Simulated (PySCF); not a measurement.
# C8H6O4: results and run times by method

C8H6O4 (SMILES CC(=O)c1ccc(C=O)oc1=O) has 18 atoms, and is taken here as neutral and with spin multiplicity 1. A run at the B3LYP/def2-SVP level (198 basis functions) finished in 14 s in PySCF, on 1 thread of an AMD EPYC 7R13 (Zen 3). Every run below took under a minute.

Neighbour distances: C–O 1.20 to 1.38 Å, C–C 1.36 to 1.50 Å, C–H 1.08 to 1.10 Å. NMR calculation, computed with PySCF 2.14.0 (with in-house routines). Settings: pcSseg-1 (234 functions); density fitting; continuum solvent, dimethylsulfoxide. mPW1PW91 took 36 s on 1 thread of an AMD EPYC 7R13 (Zen 3). Result: mean C shielding 39.7 ppm, mean H shielding 25.83 ppm, HOMO–LUMO gap 4.24 eV.

The geometry is the same as above. Single point, computed with PySCF 2.14.0 (with in-house routines). Settings: def2-SVP (198 functions); density fitting; continuum solvent, dimethylsulfoxide. B3LYP took 14 s on 1 thread of an AMD EPYC 7R13 (Zen 3). Result: energy −608.89946 hartree, HOMO–LUMO gap 3.86 eV, dipole 1.68 D.

Times are wall-clock times, each measured once on a shared host, where other jobs can slow it. The results hold for the settings shown, and need not be converged.
